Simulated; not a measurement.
# What r²SCAN and CCSD(T) cost for LiNH2S2O

LiNH2S2O has 7 atoms, and is taken here as neutral and with spin multiplicity 1. A run at the CCSD(T)/def2-TZVP level (162 basis functions) finished in 41 s, on 2 threads of an Arm Neoverse V1. Every run below took under a minute.

Neighbour distances include: S–S 2.06 Å, S–O 1.56 Å, N–S 1.70 Å, Li–S 2.33 to 2.54 Å. Single points, computed with an electronic-structure code. Each one ran with 2 threads of an Arm Neoverse V1.
- PBE0 (def2-TZVPD, 204 functions; also forces): 7.2 s; energy −934.79787 hartree, HOMO–LUMO gap 5.72 eV, dipole 4.08 D
- CCSD(T) (def2-TZVP, 162 functions; 12 frozen orbitals): 41 s; energy −934.01986 hartree, correlation energy −0.90783 hartree

No ratio is drawn from the two times, since the runs differ in settings.

Another geometry was used too. Neighbour distances include: S–S 1.96 Å, S–O 1.50 Å, N–S 1.74 Å, Li–S 2.41 to 2.43 Å. Single point, run with an electronic-structure code. Settings: def2-SVP (83 functions); no search from other starts. r²SCAN-D4 took 1.8 s on 2 threads of an Arm Neoverse V1. Result: energy −934.63757 hartree.

The CCSD(T)/def2-TZVP run was launched with `dft run input.yaml --threads 2 --pin off --max-ram 4350MiB --events-out events.jsonl --progress --plain --runs-dir runs`.

Each time is the wall time of a single run on a shared host, where other jobs can slow it. The program was a development build of December 2026, and later builds may differ in speed. Unless noted, its times include a search for a lower state from other starts. The results hold for the settings shown, and need not be converged.
